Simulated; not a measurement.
The cost of calculations on C2H5NO2Si

C2H5NO2Si has 11 atoms, and is taken here as neutral and with spin multiplicity 1. A run at the CCSD(T)/def2-TZVPP level (267 basis functions) finished in 3.3 min, on 4 threads of an Arm Neoverse V2.

Neighbour distances include: Si–O 1.66 Å, Si–N 1.74 Å, Si–C 2.25 Å, C–O 1.21 to 1.44 Å. Single points, run with an electronic-structure code. Each one ran with 4 threads of an Arm Neoverse V2.

Method     Basis                       Energy (hartree)  Correlation energy (hartree)  HOMO–LUMO gap (eV)  Dipole (D)  Wall time  Notes
PBE-D4     def2-TZVPP (267 functions)  −573.61160        –                             4.25                2.89        2.4 s      also forces
r²SCAN-D4  def2-TZVPP (267 functions)  −573.90200        –                             4.95                3.00        4.4 s      also forces
B3LYP-D4   def2-TZVPP (267 functions)  −574.11076        –                             6.31                3.08        4.1 s      also forces
PBE0-D4    def2-TZVPP (267 functions)  −573.64356        –                             6.80                –           2.7 s
ωB97X-V    def2-TZVPP (267 functions)  −573.93945        –                             11.33               –           7.0 s
B2PLYP     def2-TZVPP (267 functions)  −573.74913        –                             –                   –           5.5 s      10 frozen orbitals
MP2        def2-QZVPP (505 functions)  −573.12630        −1.17861                      –                   –           20 s       10 frozen orbitals
CCSD(T)    def2-TZVPP (267 functions)  −573.09636        −1.17115                      –                   –           3.3 min    10 frozen orbitals

With matching settings and hardware, r²SCAN-D4/def2-TZVPP took about 1.9 times as long as PBE-D4/def2-TZVPP, and B3LYP-D4/def2-TZVPP about 1.7 times. No ratio to PBE-D4/def2-TZVPP is drawn for the other higher levels, since the runs differ in settings.

The CCSD(T)/def2-TZVPP run was launched with:
    dft run in.yaml --threads 4 --pin off --events-out ev --progress --plain --max-ram 10444MiB

Times are wall-clock times, each measured once on a host shared with other jobs, which makes it rough. The program was a development build of December 2026, and later builds may differ in speed. Unless noted, its times include a search for a lower state from other starts. Results belong to these settings; their convergence is not shown here.
